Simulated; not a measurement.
# How long does r²SCAN take for C2H8B2Ca?

C2H8B2Ca has 13 atoms, and is taken here as neutral and with spin multiplicity 1. A run at the r²SCAN-D4/def2-SVP level (120 basis functions) took 3.3 s, on 2 threads of an Arm Neoverse V2.

Neighbour distances include: Ca–C 2.59 to 2.78 Å, Ca–B 2.47 to 2.56 Å, C–C 1.52 Å, B–C 1.48 to 1.70 Å. Single points, computed with an electronic-structure code. Hardware for each run: 2 threads of an Arm Neoverse V2.

| Method | Basis | Energy (hartree) | Wall time | Notes |
| --- | --- | --- | --- | --- |
| r²SCAN-D4 | def2-SVP (120 functions) | −807.95307 | 3.3 s | no search from other starts |
| HF | STO-3G (41 functions) | −798.01837 | 0.18 s |  |

No cost ratio is given, since the runs differ in settings.

The r²SCAN-D4/def2-SVP run was launched with `dft run input.yaml --threads 2 --pin off --max-ram 4350MiB --events-out events.jsonl --progress --plain --runs-dir runs`.

Each time is the wall time of a single run on a host shared with other jobs, which makes it rough. The times of the program are those of a development build of December 2026. Unless noted, its times include a search for a lower state from other starts. Results belong to these settings; their convergence is not shown here.
